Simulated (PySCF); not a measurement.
# How long does B3LYP take for C11H17N3O2?

C11H17N3O2 (SMILES CCOC(=O)c1cnn2c1NC(C)CC2C) has 33 atoms, and is taken here as neutral and with spin multiplicity 1. An NMR calculation at the B3LYP/pcSseg-1 level (357 basis functions) took 6.7 min in PySCF, on 1 thread of an AMD EPYC 9R14 (Zen 4).

Neighbour distances include: C–O 1.22 to 1.42 Å, N–N 1.35 Å, C–N 1.31 to 1.45 Å, C–C 1.40 to 1.53 Å. NMR calculations, computed with PySCF 2.14.0 (with in-house routines). Settings: pcSseg-1 (357 functions); density fitting. Each one ran with 1 thread of an AMD EPYC 9R14 (Zen 4).

| Method | Mean C shielding (ppm) | Mean H shielding (ppm) | HOMO–LUMO gap (eV) | Wall time |
| --- | --- | --- | --- | --- |
| PBE | 107.1 | 28.89 | 3.84 | 11 min |
| B3LYP | 104.6 | 29.09 | 5.44 | 6.7 min |
| PBE0 | 110.9 | 28.98 | 5.86 | 5.9 min |

No ratio to PBE is drawn for B3LYP or PBE0, because of possibly different loads on the hosts. A busy host probably lengthened the runs of PBE, B3LYP and PBE0.

Each time is the wall time of a single run on a host shared with other jobs, which makes it rough. The results hold for the settings shown, and need not be converged.
